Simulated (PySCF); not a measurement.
# C2H11BP2Si: results and run times by method

C2H11BP2Si (SMILES CB(C)P[SiH2]P) has 17 atoms, and is taken here as neutral and with spin multiplicity 1. An NMR calculation at the PBE0/pcSseg-1 level (178 basis functions) finished in 39 s in PySCF, on 1 thread of an Arm Neoverse N1. Every run below took under five minutes.

Neighbour distances include: Si–P 2.24 to 2.26 Å, B–P 1.88 Å, B–C 1.58 Å, P–H 1.38 to 1.39 Å. NMR calculations, run with PySCF 2.14.0 (with in-house routines). Settings: density fitting. Hardware for each run: 1 thread of an Arm Neoverse N1.
- B97-D (ANO-RCC-VDZP, 151 functions): 2.3 min; mean C shielding 169.3 ppm, mean H shielding 29.98 ppm, HOMO–LUMO gap 4.15 eV
- PBE0 (pcSseg-1, 178 functions; also field gradients): 39 s; mean C shielding 167.8 ppm, mean H shielding 29.86 ppm, HOMO–LUMO gap 5.95 eV

No ratio is drawn from the two times, since the runs differ in settings.

Each time is the wall time of a single run on a host shared with other jobs, which makes it rough. Results belong to these settings; their convergence is not shown here.
